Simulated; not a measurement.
# How long does r²SCAN take for CuN?

The system is a crystal of composition CuN. A run at the r²SCAN level (4 atoms, 12×12×6 k mesh) needed 13 s, on 1 thread of an Intel Xeon Platinum 8259CL (Cascade Lake). Every run below took under five minutes.

Cell: 4 atoms, space group P-3m1, edges of 2.900, 2.900 and 5.733 Å, angles of 90°, 90° and 120°, 10.44 Å³ per atom. Single points with forces and stress, computed with an electronic-structure code. Settings: a 12×12×6 k mesh; no spin polarisation. Hardware for each run: 1 thread of an Intel Xeon Platinum 8259CL (Cascade Lake).
- PBE (plane waves to 420 eV with PAW; also bands on a path, DOS, Bader charges, populations and fields on a grid): 69 s; no gap, pressure 0.0 GPa, largest force 0.000 eV/Å
- r²SCAN (plane waves to 500 eV with PAW): 13 s; no gap, pressure −5.3 GPa, largest force 0.501 eV/Å

No ratio is drawn from the two times, since the runs differ in settings.

The r²SCAN run was launched with `dft run input.yaml --threads 1 --pin off --max-ram 2560MiB --backend cpu --events-out ev --progress --plain --runs-dir out`.

Times are wall-clock times, each measured once on a shared host, where other jobs can slow it. The times of the program are those of a development build of December 2026. The results hold for the settings shown, and need not be converged.
